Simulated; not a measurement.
# What PBE and CCSD(T) cost for Al5N5

Al5N5 has 10 atoms, and is taken here as neutral and with spin multiplicity 1. A run at the CCSD(T)/def2-SVP level (160 basis functions) finished in 32 s, on 4 threads of an Arm Neoverse V2, building on an earlier run. Every run below took under a minute.

Neighbour distances: Al–N 1.79 to 2.18 Å, N–N 1.26 to 1.36 Å. Single points, computed with an electronic-structure code. Settings: no search from other starts; started from an earlier run. Each one ran with 4 threads of an Arm Neoverse V2.
- PBE-D4 (def2-TZVP, 340 functions; also forces): 7.5 s; energy −1485.15427 hartree, HOMO–LUMO gap 1.40 eV, dipole 5.38 D
- revPBE-D4 (def2-TZVP, 340 functions): 6.5 s; energy −1485.80968 hartree, HOMO–LUMO gap 1.42 eV
- r²SCAN-D4 (def2-TZVP, 340 functions): 14 s; energy −1485.81514 hartree, HOMO–LUMO gap 1.61 eV
- HSE06-D4 (def2-TZVP, 340 functions): 13 s; energy −1485.19058 hartree, HOMO–LUMO gap 2.21 eV
- PBE0-D4 (def2-TZVP, 340 functions): 18 s; energy −1485.23198 hartree, HOMO–LUMO gap 2.95 eV
- CCSD(T) (def2-SVP, 160 functions; 30 frozen orbitals): 32 s; energy −1482.40311 hartree, correlation energy −1.15846 hartree

No ratio to PBE-D4/def2-TZVP is drawn for the higher levels, since the runs differ in settings.

The CCSD(T)/def2-SVP run was launched with `dft run in.yaml --threads 4 --pin off --events-out ev --progress --plain --max-ram 4787MiB`.

Times are wall-clock times, each measured once on a shared host, where other jobs can slow it. The times of the program are those of a development build of December 2026. Results belong to these settings; their convergence is not shown here.
